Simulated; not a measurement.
# C2H5MgO at 2 levels of theory: results, times and hardware

C2H5MgO (SMILES [CH2][CH2].[OH][Mg]) has 9 atoms, and is taken here as neutral and with spin multiplicity 2. A run at the r²SCAN-D4/def2-SVP level (85 basis functions) took 2.1 s, on 2 threads of an Arm Neoverse V2.

Neighbour distances: Mg–O 1.73 Å, C–C 1.33 Å, O–H 0.95 Å, C–H 1.08 Å. No bond of normal length joins C2H4 and MgHO, which come within 2.76 Å. Single points, computed with an electronic-structure code. Settings: unrestricted. Hardware for each run: 2 threads of an Arm Neoverse V2.
- r²SCAN-D4 (def2-SVP, 85 functions; no search from other starts): 2.1 s; energy −354.19461 hartree
- HF (STO-3G, 29 functions): 0.14 s; energy −348.52880 hartree

No cost ratio is given, since the runs differ in settings. ⟨S²⟩ of the unrestricted determinant reaches 1.03, against 0.75 for a pure spin state.

The r²SCAN-D4/def2-SVP run was launched with `dft run input.yaml --threads 2 --pin off --max-ram 4350MiB --events-out events.jsonl --progress --plain --runs-dir runs`.

Each time is the wall time of a single run on a shared host, where other jobs can slow it. The times of the program are those of a development build of December 2026. Unless noted, its times include a search for a lower state from other starts. The results hold for the settings shown, and need not be converged.
